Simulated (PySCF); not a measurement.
The cost of calculations on GdP2H6

GdP2H6 has 9 atoms, and is taken here with a charge of +3 and with spin multiplicity 1. A run at the PBE0 level (99 basis functions) needed 8.3 s in PySCF, on 2 threads of an Arm Neoverse V1, building on an earlier run. Every run below took under ten seconds.

Neighbour distances: Gd–P 2.97 Å, P–H 1.42 Å. Single points with forces, computed with PySCF 2.14.0. Settings: Gd lcecp-1-SVP with ECP53, P def2-SVP, H def2-SVP (99 functions); density fitting; 7 f electrons in the core, outside the multiplicity; started from an earlier run. Each run used 2 threads of an Arm Neoverse V1.

Method  Energy (hartree)  HOMO–LUMO gap (eV)  Wall time
BP86    −720.90734        3.03                7.3 s
r²SCAN  −720.74158        3.60                9.5 s
HF      −719.10989        10.57               2.2 s
PBE0    −720.51024        4.96                8.3 s

No ratio to BP86 is drawn for r²SCAN or PBE0, because of a start from an earlier run.

The PBE0 run was launched with:
    OMP_NUM_THREADS=2 python run.py

Times are wall-clock times, each measured once on a shared host, where other jobs can slow it. Results belong to these settings; their convergence is not shown here.
